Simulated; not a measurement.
# The cost of calculations on Al2BHCl2

Al2BHCl2 (SMILES [Cl][Al]1[BH][Al]1[Cl]) has 6 atoms, and is taken here as neutral and with spin multiplicity 3, which need not be its ground state. A run at the CCSD(T)/def2-SVP level (91 basis functions) took 9.9 s, on 1 thread of an Intel Xeon 6975P-C (Granite Rapids). Every run below took under a minute.

Neighbour distances: Al–Cl 2.12 Å, Al–Al 2.69 Å, Al–B 2.06 Å, B–H 1.19 Å. Single points, run with an electronic-structure code. Settings: unrestricted. Each one ran with 1 thread of an Intel Xeon 6975P-C (Granite Rapids).

| Method | Basis | Energy (hartree) | Correlation energy (hartree) | Wall time | Notes |
| --- | --- | --- | --- | --- | --- |
| MP2 | def2-TZVPP (213 functions) | −1428.79859 | −0.58888 | 11 s | 21 frozen orbitals |
| CCSD(T) | def2-SVP (91 functions) | −1428.19602 | −0.50208 | 9.9 s | 21 frozen orbitals |

No cost ratio is given, since the runs differ in settings.

Another geometry was used too. Neighbour distances: Al–Cl 2.12 Å, Al–Al 2.83 Å, Al–B 2.02 Å, B–H 1.21 Å. Single point, computed with an electronic-structure code. Settings: def2-TZVPD (224 functions); unrestricted. PBE0 took 31 s on 1 thread of an Intel Xeon 6975P-C (Granite Rapids). Result: energy −1430.20158 hartree.

Another geometry was used too. Neighbour distances: Al–Cl 2.06 Å, Al–Al 2.65 Å, Al–B 2.04 Å, B–H 1.17 Å. Single point, computed with an electronic-structure code. Settings: def2-SVP (91 functions); unrestricted; no search from other starts. r²SCAN-D4 took 3.9 s on 1 thread of an Intel Xeon 6975P-C (Granite Rapids). Result: energy −1430.17594 hartree.

The CCSD(T)/def2-SVP run was launched with `dft run input.yaml --threads 1 --pin off --max-ram 2610MiB --events-out events.jsonl --progress --plain --runs-dir runs`.

Each time is the wall time of a single run on a shared host, where other jobs can slow it. The program was a development build of December 2026, and later builds may differ in speed. Unless noted, its times include a search for a lower state from other starts. The results hold for the settings shown, and need not be converged.
